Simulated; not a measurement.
What PBEsol and r²SCAN cost for SrBH5

The system is a crystal of composition SrBH5. A relaxation of cell and atoms at the r²SCAN+rVV10 level (7 atoms, 6×6×6 k mesh) finished in 27 s, on 4 threads of an Arm Neoverse V1. Every run below took under a minute.

Starting cell: 7 atoms, space group Immm, edges of 5.234 Å, angles of 133.7°, 105° and 92.8°, 13.51 Å³ per atom. Relaxation of cell and atoms, run with an electronic-structure code. Settings: plane waves to 500 eV with PAW; a 6×6×6 k mesh; no spin polarisation. r²SCAN+rVV10 took 27 s on 4 threads of an Arm Neoverse V1. Result: relaxed volume 14.00 Å³/atom, no gap.

Starting cell: 7 atoms, space group Immm, edges of 5.487 Å, angles of 139.3°, 106.4° and 87.7°, 14.19 Å³ per atom. Relaxation of cell and atoms, run with an electronic-structure code. Settings: plane waves to 420 eV with PAW; a 6×6×6 k mesh; no spin polarisation. PBEsol took 18 s on 4 threads of an Arm Neoverse V1. Result: relaxed volume 13.51 Å³/atom, no gap.

The r²SCAN+rVV10 run was launched with:
    dft run input.yaml --threads 4 --pin off --max-ram 4608MiB --backend cpu --events-out ev --progress --plain --runs-dir out

Each time is the wall time of a single run on a shared host, where other jobs can slow it. The program was a development build of December 2026, and later builds may differ in speed. The results hold for the settings shown, and need not be converged.
